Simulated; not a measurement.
# The cost of calculations on ZnN2H3SF

ZnN2H3SF has 8 atoms, and is taken here as neutral and with spin multiplicity 1. A run at the r²SCAN-D4/def2-SVP level (106 basis functions) finished in 2.5 s, on 2 threads of an Arm Neoverse V1. Every run below took under ten seconds.

Neighbour distances include: Zn–S 2.74 Å, Zn–F 1.74 Å, Zn–N 2.17 Å, N–S 1.60 Å. Single points, run with an electronic-structure code. Each one ran with 2 threads of an Arm Neoverse V1.
- r²SCAN-D4 (def2-SVP, 106 functions; no search from other starts): 2.5 s; energy −2387.99887 hartree
- HF (STO-3G, 45 functions): 1.1 s; energy −2357.53636 hartree

No cost ratio is given, since the runs differ in settings.

The r²SCAN-D4/def2-SVP run was launched with `dft run input.yaml --threads 2 --pin off --max-ram 4350MiB --events-out events.jsonl --progress --plain --runs-dir runs`.

Each time is the wall time of a single run on a host shared with other jobs, which makes it rough. The program was a development build of December 2026, and later builds may differ in speed. Unless noted, its times include a search for a lower state from other starts. Results belong to these settings; their convergence is not shown here.
